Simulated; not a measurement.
# Timings for Cd3Zn2Se: PBE and r²SCAN

The system is a crystal of composition Cd3Zn2Se. A run at the r²SCAN level (6 atoms, 8×8×4 k mesh) needed 73 s, on 1 thread of an AMD EPYC 7R43 (Zen 3).

Cell: 6 atoms, space group P-4m2, edges of 4.266, 4.266 and 7.865 Å, angles of 90°, 23.85 Å³ per atom. Single points with forces and stress, run with an electronic-structure code. Settings: an 8×8×4 k mesh; no spin polarisation. Each one ran with 1 thread of an AMD EPYC 7R43 (Zen 3).

| Method | Basis | Gap (eV) | Pressure (GPa) | Largest force (eV/Å) | Wall time | Notes |
| --- | --- | --- | --- | --- | --- | --- |
| PBE | PAW, 420 eV | none | 0.0 | 0.007 | 3.6 min | also bands on a path, DOS, Bader charges, populations and fields on a grid |
| r²SCAN | PAW, 500 eV | none | −1.9 | 0.061 | 73 s |  |

No cost ratio is given, since the runs differ in settings.

The r²SCAN run was launched with `dft run input.yaml --threads 1 --pin off --max-ram 2560MiB --backend cpu --events-out ev --progress --plain --runs-dir out`.

Each time is the wall time of a single run on a shared host, where other jobs can slow it. The times of the program are those of a development build of December 2026. Results belong to these settings; their convergence is not shown here.
